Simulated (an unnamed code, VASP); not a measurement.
# What r²SCAN cost for Tl12H

The system is a supercell of composition Tl12H. A relaxation of the atoms at the r²SCAN level (13 atoms, 2×2×3 k mesh) needed 34 s in the unnamed code, on 4 threads of an AMD EPYC 9R45 (Zen 5).

Starting cell: 13 atoms, edges of 6.920, 10.380 and 5.533 Å, angles of 90°, 90° and 120°, 26.47 Å³ per atom. Relaxation of the atoms, computed with the unnamed code. Settings: plane waves to 500 eV with PAW; a 2×2×3 k mesh; no spin polarisation. r²SCAN took 34 s on 4 threads of an AMD EPYC 9R45 (Zen 5). Result: no gap.

Starting cell: 13 atoms, edges of 6.920, 10.380 and 5.533 Å, angles of 90°, 90° and 120°, 26.47 Å³ per atom. Its atoms' positions may differ from those above. Relaxation of the atoms, computed with VASP 6.6.1. Settings: plane waves to 450 eV with PAW (H, Tl_d); a 3×2×3 k mesh; no spin polarisation; PBE. Result: no gap.

The r²SCAN run was launched with `dft run input.yaml --threads 4 --pin off --max-ram 10240MiB --backend cpu --events-out ev --progress --plain --runs-dir out`.

Each time is the wall time of a single run on a host shared with other jobs, which makes it rough. The times of the unnamed code are those of a development build of December 2026. The 2×2×3 mesh is coarse, and a denser one would cost more. The results hold for the settings shown, and need not be converged.
